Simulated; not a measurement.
What PBE and CCSD(T) cost for C2H5NOSn

C2H5NOSn (SMILES C1=C[O][SnH2][NH]1) has 10 atoms, and is taken here as neutral and with spin multiplicity 1. A run at the CCSD(T)/def2-TZVPP level (244 basis functions) finished in 2.9 min, on 4 threads of an Arm Neoverse V2. Every run below took under five minutes.

Neighbour distances include: Sn–O 1.99 Å, Sn–N 2.03 Å, C–O 1.36 Å, C–N 1.41 Å. Single points, computed with an electronic-structure code. Settings: core potential. Each one ran with 4 threads of an Arm Neoverse V2.

Method     Basis                       Energy (hartree)  Correlation energy (hartree)  HOMO–LUMO gap (eV)  Dipole (D)  Wall time  Notes
PBE-D4     def2-TZVPP (244 functions)  −423.31143        –                             2.62                2.33        2.1 s      also forces
r²SCAN-D4  def2-TZVPP (244 functions)  −423.52181        –                             3.10                2.41        4.1 s      also forces
B3LYP-D4   def2-TZVPP (244 functions)  −423.63986        –                             4.04                2.43        3.8 s      also forces
PBE0-D4    def2-TZVPP (244 functions)  −423.32546        –                             4.48                –           2.4 s
ωB97X-V    def2-TZVPP (244 functions)  −423.46793        –                             8.55                –           6.5 s
B2PLYP     def2-TZVPP (244 functions)  −423.18045        –                             –                   –           5.0 s      8 frozen orbitals
MP2        def2-QZVPP (460 functions)  −422.72470        −1.35445                      –                   –           16 s       8 frozen orbitals
CCSD(T)    def2-TZVPP (244 functions)  −422.50543        −1.14747                      –                   –           2.9 min    8 frozen orbitals

At the same numerical settings on the same kind of machine, r²SCAN-D4/def2-TZVPP took about 2.0 times as long as PBE-D4/def2-TZVPP, and B3LYP-D4/def2-TZVPP about 1.8 times. No ratio to PBE-D4/def2-TZVPP is drawn for the other higher levels, since the runs differ in settings.

Neighbour distances at the start include: Sn–O 2.05 Å, Sn–N 2.08 Å, C–O 1.37 Å, C–N 1.42 Å. Geometry optimisations, computed with an electronic-structure code. Settings: core potential.

Method     Basis                      Energy (hartree)  Dipole (D)  Wall time  Hardware
r²SCAN-D4  def2-SVP (107 functions)   −423.25990        2.71        48 s       1 thread, Intel Xeon Platinum 8488C (Sapphire Rapids)
PBE0-D4    def2-TZVP (204 functions)  −423.32331        2.45        26 s       4 threads, Arm Neoverse V2

No ratio is drawn from the two times, since the runs differ in hardware and settings.

The CCSD(T)/def2-TZVPP run was launched with:
    dft run in.yaml --threads 4 --pin off --events-out ev --progress --plain --max-ram 10444MiB

Times are wall-clock times, each measured once on a host shared with other jobs, which makes it rough. The program was a development build of December 2026, and later builds may differ in speed. Unless noted, its times include a search for a lower state from other starts. Results belong to these settings; their convergence is not shown here.
